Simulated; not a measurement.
# How long does HSE06 take for Zr31O63Cl?

The system is a supercell of composition Zr31O63Cl. A run at the HSE06 level (95 atoms, 1×1×1 k mesh) finished in 7.0 min, on 8 threads of an Arm Neoverse V2, building on an earlier run.

Cell: 95 atoms, edges of 10.241, 10.241 and 10.568 Å, angles of 90°, 11.67 Å³ per atom. Single points with forces, computed with an electronic-structure code. Settings: a 1×1×1 k mesh; spin-polarised; total moment held. Hardware for each run: 8 threads of an Arm Neoverse V2.

| Method | Basis | Gap (eV) | Largest force (eV/Å) | Net moment (μB) | Wall time | Notes |
| --- | --- | --- | --- | --- | --- | --- |
| PBE | PAW (an earlier set), 420 eV | 0.70 | 0.028 | 1.00 | 9.8 s | started from an earlier run |
| r²SCAN | PAW (an earlier set), 500 eV | 1.13 | 0.293 | 1.00 | 52 s |  |
| HSE06 | PAW (an earlier set), 420 eV | 2.18 | 0.769 | 1.00 | 7.0 min | started from an earlier run; also populations, field gradients and analysis of states |

No ratio to PBE is drawn for r²SCAN or HSE06, since the runs differ in settings. From PBE to HSE06 the gap goes from 0.70 to 2.18 eV.

The HSE06 run was launched with `dft run input.yaml --threads 8 --pin off --max-ram 19783MiB --backend cpu --events-out ev --progress --plain --runs-dir out`.

Times are wall-clock times, each measured once on a shared host, where other jobs can slow it. The program was a development build of December 2026, and later builds may differ in speed. With spin, its times can include a search for a lower state. Gaps lie between the cell's highest filled and lowest empty level on the k mesh. Results belong to these settings; their convergence is not shown here.
